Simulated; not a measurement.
# Ta7GaO19 at 3 levels of theory: results, times and hardware

The system is a supercell of composition Ta7GaO19 with a charge of −1 per cell. A run at the HSE06 level (27 atoms, 1×1×1 shifted k mesh) took 2.0 min, on 8 threads of an Arm Neoverse V1, building on an earlier run. Every run below took under five minutes.

Cell: 27 atoms, edges of 12.505, 6.727 and 13.272 Å, angles of 68.6°, 30.1° and 81.3°, 18.07 Å³ per atom. Single points with forces, run with an electronic-structure code. Settings: a 1×1×1 shifted k mesh; spin-polarised; total moment held.

| Method | Basis | Gap (eV) | Largest force (eV/Å) | Net moment (μB) | Wall time | Hardware | Notes |
| --- | --- | --- | --- | --- | --- | --- | --- |
| PBEsol | PAW (an earlier set), 550 eV | 0.82 | 0.035 | 1.00 | 11 s | 8 threads, Arm Neoverse V1 |  |
| r²SCAN | PAW (an earlier set), 500 eV | 1.23 | 0.268 | 1.00 | 20 s | 8 threads, Arm Neoverse V1 |  |
| HSE06 | PAW (an earlier set), 420 eV | 1.75 | 0.590 | 1.00 | 2.0 min | 8 threads, Arm Neoverse V1 | started from an earlier run; also populations, field gradients and analysis of states |
| HSE06 | PAW (an earlier set), 420 eV | 1.75 | 0.590 | 1.00 | 37 s | 1 × NVIDIA H100 + 2 threads, AMD EPYC 7R13 (Zen 3) | started from an earlier run; also populations, field gradients and analysis of states |

No ratio to PBEsol is drawn for r²SCAN, HSE06 (CPU) or HSE06 (GPU), since the runs differ in hardware or settings.

The HSE06 (CPU) run was launched with `dft run input.yaml --threads 8 --pin off --max-ram 19783MiB --backend cpu --events-out ev --progress --plain --runs-dir out`.

Times are wall-clock times, each measured once on a host shared with other jobs, which makes it rough. Other jobs may have used the GPU too. The program was a development build of December 2026, and later builds may differ in speed. With spin, its times can include a search for a lower state. Gaps lie between the cell's highest filled and lowest empty level on the k mesh. The 1×1×1 mesh is coarse, and a denser one would cost more. The results hold for the settings shown, and need not be converged.
